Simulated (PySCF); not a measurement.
# C2H6O2Pr: results and run times by method

C2H6O2Pr has 11 atoms, and is taken here with a charge of +1 and with spin multiplicity 1. A run at the B3LYP level (119 basis functions) took 7.4 s in PySCF, on 2 threads of an Arm Neoverse V1, building on an earlier run. Every run below took under a minute.

Neighbour distances: Pr–O 2.05 Å, Pr–C 3.45 Å, C–O 1.42 Å, C–H 1.11 Å. Single points with forces, run with PySCF 2.14.0. Settings: Pr lcecp-1-SVP with ECP48, O def2-SVP, C def2-SVP, H def2-SVP (119 functions); density fitting; 2 f electrons in the core, outside the multiplicity; started from an earlier run. Each one ran with 2 threads of an Arm Neoverse V1.

| Method | Energy (hartree) | HOMO–LUMO gap (eV) | Wall time |
| --- | --- | --- | --- |
| M06-L | −262.81992 | 4.37 | 12 s |
| r²SCAN | −262.73812 | 4.18 | 13 s |
| B3LYP | −262.86598 | 4.93 | 7.4 s |
| TPSSh | −262.86886 | 4.53 | 12 s |

No ratio to M06-L is drawn for B3LYP or TPSSh, because of a start from an earlier run.

The B3LYP run was launched with `OMP_NUM_THREADS=2 python run.py`.

Times are wall-clock times, each measured once on a shared host, where other jobs can slow it. The results hold for the settings shown, and need not be converged.
